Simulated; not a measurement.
# What PBE and CCSD(T) cost for Ag2H

Ag2H has 3 atoms, and is taken here with a charge of +1 and with spin multiplicity 3, which need not be its ground state. A run at the CCSD(T)/def2-TZVPP level (126 basis functions) finished in 34 s, on 4 threads of an Arm Neoverse V2, building on an earlier run. Every run below took under a minute.

Neighbour distances: Ag–Ag 3.53 Å, Ag–H 1.77 Å. Single points, run with an electronic-structure code. Settings: unrestricted; no search from other starts. Each run used 4 threads of an Arm Neoverse V2.

| Method | Basis | Energy (hartree) | Correlation energy (hartree) | Wall time | Notes |
| --- | --- | --- | --- | --- | --- |
| BLYP-D4 | def2-TZVP (86 functions) | −294.17388 | – | 1.2 s | core potential; started from an earlier run |
| PBE-D4 | def2-TZVP (86 functions) | −294.25479 | – | 0.95 s | core potential; started from an earlier run |
| r²SCAN-D4 | def2-TZVP (86 functions) | −294.32193 | – | 2.1 s | core potential; started from an earlier run |
| HF | STO-3G (55 functions) | −10293.55460 | – | 9.0 s |  |
| CAM-B3LYP-D4 | def2-TZVP (86 functions) | −294.14132 | – | 2.4 s | core potential; started from an earlier run |
| HSE06-D4 | def2-TZVP (86 functions) | −294.20729 | – | 1.1 s | core potential; started from an earlier run |
| ωB97X-V | def2-TZVP (86 functions) | −294.14092 | – | 9.0 s | core potential; started from an earlier run |
| MP2 | def2-TZVP (86 functions) | −293.39021 | −0.91417 | 0.80 s | no frozen orbitals; core potential; started from an earlier run |
| RPA@PBE | def2-TZVP (86 functions) | −293.68548 | −1.26367 | 1.5 s | no frozen orbitals; core potential; started from an earlier run |
| CCSD(T) | def2-TZVPP (126 functions) | −293.78019 | −1.30130 | 34 s | no frozen orbitals; core potential; started from an earlier run |

No ratio to PBE-D4/def2-TZVP is drawn for the higher levels, because of different settings or a start from an earlier run. ⟨S²⟩ of the unrestricted determinant reaches 2.96, against 2.00 for a pure spin state. The T1 diagnostic reaches 0.048, so coupled cluster is less dependable here than usual.

The CCSD(T)/def2-TZVPP run was launched with `dft run in.yaml --threads 4 --pin off --events-out ev --progress --plain --max-ram 3916MiB`.

Times are wall-clock times, each measured once on a host shared with other jobs, which makes it rough. The times of the program are those of a development build of December 2026. The results hold for the settings shown, and need not be converged.
